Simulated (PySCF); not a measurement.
# What CAM-B3LYP and PBE0 cost for C5H8O

C5H8O (SMILES CC=C1CC1O) has 14 atoms, and is taken here as neutral and with spin multiplicity 1. A TDDFT calculation at the PBE0/def2-SVPD level (187 basis functions) finished in 24 s in PySCF, on 1 thread of an Intel Xeon Platinum 8375C (Ice Lake). Every run below took under a minute.

Neighbour distances: C–O 1.40 Å, C–C 1.31 to 1.52 Å, O–H 0.96 Å, C–H 1.08 to 1.09 Å. TDDFT calculation with polarisability, run with PySCF 2.14.0 (with in-house routines). Settings: def2-SVPD (187 functions); density fitting. PBE0 (6 singlets and 2 triplets) took 24 s on 1 thread of an Intel Xeon Platinum 8375C (Ice Lake). Result: lowest singlet excitation 5.66 eV, HOMO–LUMO gap 7.07 eV.

Another geometry was used too. Neighbour distances: C–O 1.37 Å, C–C 1.26 to 1.54 Å, O–H 0.98 Å, C–H 1.04 to 1.24 Å. TDDFT calculation with polarisability and fields on a grid, computed with PySCF 2.14.0 (with in-house routines). Settings: def2-SVPD (187 functions); density fitting. CAM-B3LYP (5 singlets and 2 triplets) took 27 s on 1 thread of an Arm Neoverse V1. Result: lowest singlet excitation 6.24 eV, HOMO–LUMO gap 9.59 eV.

Times are wall-clock times, each measured once on a shared host, where other jobs can slow it. The results hold for the settings shown, and need not be converged.
